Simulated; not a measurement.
# AlBH2 at 15 levels of theory: results, times and hardware

AlBH2 has 4 atoms, and is taken here as neutral and with spin multiplicity 5, which need not be its ground state. A run at the CCSDTQ/cc-pVDZ level (42 basis functions) took 21 s, on one NVIDIA H100 GPU and 2 threads of an AMD EPYC 7R13 (Zen 3). Every run below took under five minutes.

Neighbour distances: Al–B 1.91 Å, Al–H 1.57 Å, B–H 1.18 Å. Single points, run with an electronic-structure code.

| Method | Basis | Energy (hartree) | Correlation energy (hartree) | Wall time | Hardware | Notes |
| --- | --- | --- | --- | --- | --- | --- |
| LDA | cc-pVTZ (92 functions) | −266.80027 | – | 1.9 s | 1 × NVIDIA H100 + 2 threads, AMD EPYC 7R13 (Zen 3) | unrestricted |
| PBE | cc-pVTZ (92 functions) | −267.98493 | – | 8.5 s | 1 × NVIDIA H100 + 2 threads, AMD EPYC 7R13 (Zen 3) | unrestricted |
| r²SCAN | cc-pVTZ (92 functions) | −268.12521 | – | 8.0 s | 1 × NVIDIA H100 + 2 threads, AMD EPYC 7R13 (Zen 3) | unrestricted |
| HF | cc-pVTZ (92 functions) | −267.48384 | – | 2.8 s | 1 thread, AMD EPYC 7R13 (Zen 3) | unrestricted |
| B3LYP | cc-pVTZ (92 functions) | −268.18463 | – | 4.0 s | 1 × NVIDIA H100 + 2 threads, AMD EPYC 7R13 (Zen 3) | unrestricted |
| PBE0 | cc-pVTZ (92 functions) | −268.00901 | – | 3.3 s | 1 × NVIDIA H100 + 2 threads, AMD EPYC 7R13 (Zen 3) | unrestricted |
| ωB97M-V | cc-pVTZ (92 functions) | −268.10839 | – | 7.5 s | 1 × NVIDIA H100 + 2 threads, AMD EPYC 7R13 (Zen 3) | unrestricted |
| B2PLYP | cc-pVTZ (92 functions) | −268.00238 | – | 2.1 s | 1 × NVIDIA H100 + 2 threads, AMD EPYC 7R13 (Zen 3) | 6 frozen orbitals; unrestricted |
| MP2 | 6-31G (26 functions) | −267.45717 | −0.05916 | 0.66 s | 1 thread, AMD EPYC 7B13 (Zen 3) | 6 frozen orbitals; unrestricted |
| RPA@PBE | cc-pVTZ (92 functions) | −267.77202 | −0.32198 | 2.6 s | 1 × NVIDIA H100 + 2 threads, AMD EPYC 7R13 (Zen 3) | 6 frozen orbitals; unrestricted |
| SC-NEVPT2(6,9) | 6-31G (26 functions) | −267.48125 | – | 3.3 s | 1 thread, AMD EPYC 7B13 (Zen 3) | frozen core; restricted open-shell |
| CCSD(T) | cc-pVTZ (92 functions) | −267.64148 | −0.16171 | 11 s | 1 × NVIDIA H100 + 2 threads, AMD EPYC 7R13 (Zen 3) | 6 frozen orbitals; restricted open-shell |
| CCSDT(Q) | 6-31G* (38 functions) | −267.56865 | −0.12452 | 80 s | 1 thread, AMD EPYC 7B13 (Zen 3) | 6 frozen orbitals; unrestricted; no search from other starts; also forces |
| CCSDTQ | cc-pVDZ (42 functions) | −267.60236 | −0.14357 | 21 s | 1 × NVIDIA H100 + 2 threads, AMD EPYC 7R13 (Zen 3) | 6 frozen orbitals; restricted open-shell |
| full CI | 6-31G (26 functions) | −267.49712 | – | 3.7 s | 1 × NVIDIA H100 + 1 thread, AMD EPYC 7R13 (Zen 3) | 6 frozen orbitals; restricted open-shell |

No ratio to PBE/cc-pVTZ is drawn for the higher levels, because of different hardware or settings or searches for a lower state. The T1 diagnostic reaches 0.085, so coupled cluster is less dependable here than usual.

The CCSDTQ/cc-pVDZ run was launched with `dft run in.yaml --threads 2 --pin off --events-out ev --progress --plain --max-ram 16896MiB --backend cuda --devices 0, --max-vram 18GiB`.

Times are wall-clock times, each measured once on a shared host, where other jobs can slow it. Other jobs may have used the GPU too. The program was a development build of December 2026, and later builds may differ in speed. Unless noted, its times include a search for a lower state from other starts. The results hold for the settings shown, and need not be converged.
